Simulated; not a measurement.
# What PBE0 and CCSD(T) cost for GeSi2H2F

GeSi2H2F (SMILES F[SiH]1[SiH]=[Ge-]1) has 6 atoms, and is taken here with a charge of −1 and with spin multiplicity 1. A run at the CCSD(T)/def2-SVPD level (125 basis functions) needed 16 s, on 2 threads of an Intel Xeon Platinum 8259CL (Cascade Lake).

Neighbour distances: Ge–Si 2.31 to 2.47 Å, Si–Si 2.22 Å, Si–F 1.72 Å, Si–H 1.52 to 1.53 Å. Single points, run with an electronic-structure code. Each run used 2 threads of an Intel Xeon Platinum 8259CL (Cascade Lake).

| Method | Basis | Energy (hartree) | Correlation energy (hartree) | HOMO–LUMO gap (eV) | Wall time | Notes |
| --- | --- | --- | --- | --- | --- | --- |
| PBE0 | def2-TZVPD (198 functions) | −2756.57921 | – | 3.69 | 8.1 s | also forces |
| MP2 | def2-TZVPPD (224 functions) | −2754.68125 | −0.74996 | – | 9.0 s | 20 frozen orbitals |
| CCSD(T) | def2-SVPD (125 functions) | −2754.02770 | −0.68224 | – | 16 s | 20 frozen orbitals |

No ratio to PBE0/def2-TZVPD is drawn for MP2/def2-TZVPPD or CCSD(T)/def2-SVPD, since the runs differ in settings.

The CCSD(T)/def2-SVPD run was launched with `dft run input.yaml --threads 2 --pin off --max-ram 4350MiB --events-out events.jsonl --progress --plain --runs-dir runs`.

Times are wall-clock times, each measured once on a host shared with other jobs, which makes it rough. The program was a development build of December 2026, and later builds may differ in speed. Unless noted, its times include a search for a lower state from other starts. Results belong to these settings; their convergence is not shown here.
